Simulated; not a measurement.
How long does MP2 take for Sr2S3?

Sr2S3 has 5 atoms, and is taken here as neutral and with spin multiplicity 3, which need not be its ground state. A run at the MP2/def2-TZVP level (177 basis functions) needed 5.5 s, on 4 threads of an Arm Neoverse V2, building on an earlier run.

Neighbour distances: Sr–Sr 4.13 Å, Sr–S 2.79 to 2.90 Å, S–S 2.16 Å. Single points, run with an electronic-structure code. Settings: unrestricted; no search from other starts. Hardware for each run: 4 threads of an Arm Neoverse V2.

Method     Basis                      Energy (hartree)  Correlation energy (hartree)  Wall time  Notes
BLYP-D4    def2-TZVP (177 functions)  −1256.14721       –                             4.9 s      core potential; started from an earlier run
PBE-D4     def2-TZVP (177 functions)  −1255.70105       –                             4.3 s      core potential; started from an earlier run
r²SCAN-D4  def2-TZVP (177 functions)  −1256.14998       –                             13 s       core potential; started from an earlier run
HF         STO-3G (71 functions)      −7377.81693       –                             1.6 s
PBE0-D4    def2-TZVP (177 functions)  −1255.77056       –                             8.0 s      core potential; started from an earlier run
ωB97X-V    def2-TZVP (177 functions)  −1255.96078       –                             30 s       core potential; started from an earlier run
MP2        def2-TZVP (177 functions)  −1254.31875       −0.81543                      5.5 s      15 frozen orbitals; core potential; started from an earlier run

No ratio to PBE-D4/def2-TZVP is drawn for the higher levels, because of a start from an earlier run. ⟨S²⟩ of the unrestricted determinant reaches 2.59, against 2.00 for a pure spin state.

The MP2/def2-TZVP run was launched with:
    dft run in.yaml --threads 4 --pin off --events-out ev --progress --plain --max-ram 4787MiB

Times are wall-clock times, each measured once on a host shared with other jobs, which makes it rough. The program was a development build of December 2026, and later builds may differ in speed. The results hold for the settings shown, and need not be converged.
